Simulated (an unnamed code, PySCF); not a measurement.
# C4H7FO3 at 5 levels of theory: results, times and hardware

C4H7FO3 (SMILES COC(=O)OC(C)F) has 15 atoms, and is taken here as neutral and with spin multiplicity 1. A run at the CCSD(T)/def2-SVP level (147 basis functions) took 50 s in the unnamed code, on 4 threads of an Arm Neoverse V1.

Neighbour distances: C–F 1.37 Å, C–O 1.19 to 1.42 Å, C–C 1.51 Å, C–H 1.09 to 1.10 Å. NMR calculations, computed with PySCF 2.14.0 (with in-house routines). Settings: density fitting. Hardware for each run: 1 thread of an Arm Neoverse V2.

| Method | Basis | Mean C shielding (ppm) | Mean H shielding (ppm) | HOMO–LUMO gap (eV) |
| --- | --- | --- | --- | --- |
| BLYP | aug-cc-pVDZ (247 functions) | 106.3 | 28.41 | 6.34 |
| PBE0 | 6-31G (86 functions) | 119.0 | 29.51 | 9.40 |

Another geometry was used too. Neighbour distances: C–F 1.37 Å, C–O 1.20 to 1.43 Å, C–C 1.50 Å, C–H 1.10 Å. Single points, computed with the unnamed code. Each one ran with 4 threads of an Arm Neoverse V1.

| Method | Basis | Energy (hartree) | Correlation energy (hartree) | Wall time | Notes |
| --- | --- | --- | --- | --- | --- |
| MP2 | def2-TZVPP (346 functions) | −481.40867 | −1.60610 | 9.0 s | 8 frozen orbitals |
| CCSD(T) | def2-SVP (147 functions) | −480.58726 | −1.35706 | 50 s | 8 frozen orbitals |

No ratio is drawn from the two times, since the runs differ in settings.

Another geometry was used too. Neighbour distances: C–F 1.37 Å, C–O 1.19 to 1.42 Å, C–C 1.51 Å, C–H 1.08 to 1.10 Å. Single point, computed with the unnamed code. Settings: def2-SVP (147 functions); no search from other starts. r²SCAN-D4 took 1.9 s on 4 threads of an Arm Neoverse V1. Result: energy −481.56651 hartree.

The CCSD(T)/def2-SVP run was launched with `dft run input.yaml --threads 4 --pin off --max-ram 7830MiB --events-out events.jsonl --progress --plain --runs-dir runs`.

Each time is the wall time of a single run on a host shared with other jobs, which makes it rough. The times of the unnamed code are those of a development build of December 2026. Unless noted, its times include a search for a lower state from other starts. Results belong to these settings; their convergence is not shown here.
